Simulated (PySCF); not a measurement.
# How long does PBE0 take for C6H12BP?

C6H12BP (SMILES [BH3-][P+]1(C)C=CCC=C1) has 20 atoms, and is taken here as neutral and with spin multiplicity 1. An NMR calculation at the PBE0/pcSseg-1 level (203 basis functions) needed 65 s in PySCF, on 1 thread of an Arm Neoverse N1. Every run below took under five minutes.

Neighbour distances include: C–P 1.80 to 1.83 Å, B–P 1.91 Å, C–C 1.34 to 1.49 Å, C–H 1.09 to 1.11 Å. NMR calculations, run with PySCF 2.14.0 (with in-house routines). Settings: pcSseg-1 (203 functions); density fitting. Hardware for each run: 1 thread of an Arm Neoverse N1.

| Method | Mean C shielding (ppm) | Mean H shielding (ppm) | HOMO–LUMO gap (eV) | Wall time | Notes |
| --- | --- | --- | --- | --- | --- |
| KT2 | 89.0 | 28.04 | 4.52 | 84 s |  |
| PBE0 | 83.9 | 28.05 | 6.75 | 65 s | continuum solvent, methanol |

No cost ratio is given, since the runs differ in settings.

Each time is the wall time of a single run on a shared host, where other jobs can slow it. The results hold for the settings shown, and need not be converged.
